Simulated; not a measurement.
# Timings for BSiOBr: r²SCAN, CCSD(T) and more

BSiOBr (SMILES O=B[Si]Br) has 4 atoms, and is taken here as neutral and with spin multiplicity 1. A run at the CCSD(T)/def2-TZVPP level (152 basis functions) finished in 21 s, on 1 thread of an Intel Xeon Platinum 8375C (Ice Lake). Every run below took under a minute.

Neighbour distances: Si–Br 2.25 Å, B–Si 2.06 Å, B–O 1.21 Å. Single points, computed with an electronic-structure code. Each one ran with 1 thread of an Intel Xeon Platinum 8375C (Ice Lake).
- PBE0 (def2-TZVPD, 177 functions; also forces): 6.6 s; energy −2963.27680 hartree, HOMO–LUMO gap 3.61 eV, dipole 2.98 D
- CCSD(T) (def2-TZVPP, 152 functions; 16 frozen orbitals): 21 s; energy −2961.72201 hartree, correlation energy −0.73216 hartree

No ratio is drawn from the two times, since the runs differ in settings.

Another geometry was used too. Neighbour distances: Si–Br 2.29 Å, B–Si 1.96 Å, B–O 1.19 Å. Single point, computed with an electronic-structure code. Settings: def2-SVP (78 functions); no search from other starts. r²SCAN-D4 took 1.4 s on 1 thread of an Intel Xeon Platinum 8375C (Ice Lake). Result: energy −2963.18915 hartree, HOMO–LUMO gap 1.77 eV.

The CCSD(T)/def2-TZVPP run was launched with `dft run input.yaml --threads 1 --pin off --max-ram 2610MiB --events-out events.jsonl --progress --plain --runs-dir runs`.

Each time is the wall time of a single run on a shared host, where other jobs can slow it. The program was a development build of December 2026, and later builds may differ in speed. Unless noted, its times include a search for a lower state from other starts. Results belong to these settings; their convergence is not shown here.
